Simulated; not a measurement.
C2H2GaSn at 2 levels of theory: results, times and hardware

C2H2GaSn has 6 atoms, and is taken here with a charge of +1 and with spin multiplicity 1. A run at the r²SCAN-D4/def2-SVP level (96 basis functions) finished in 3.3 s, on 1 thread of an Arm Neoverse V1.

Neighbour distances include: Sn–C 2.42 Å, Ga–C 2.40 Å, C–C 1.25 Å, Sn–H 1.86 Å. Single points, computed with an electronic-structure code. Each run used 1 thread of an Arm Neoverse V1.

Method     Basis                    Energy (hartree)  Wall time  Notes
r²SCAN-D4  def2-SVP (96 functions)  −2215.94928       3.3 s      no search from other starts; core potential
HF         STO-3G (57 functions)    −7939.79785       7.2 s

No ratio is drawn from the two times, since the runs differ in settings.

The r²SCAN-D4/def2-SVP run was launched with:
    dft run input.yaml --threads 1 --pin off --max-ram 2610MiB --events-out events.jsonl --progress --plain --runs-dir runs

Each time is the wall time of a single run on a host shared with other jobs, which makes it rough. The program was a development build of December 2026, and later builds may differ in speed. Unless noted, its times include a search for a lower state from other starts. The results hold for the settings shown, and need not be converged.
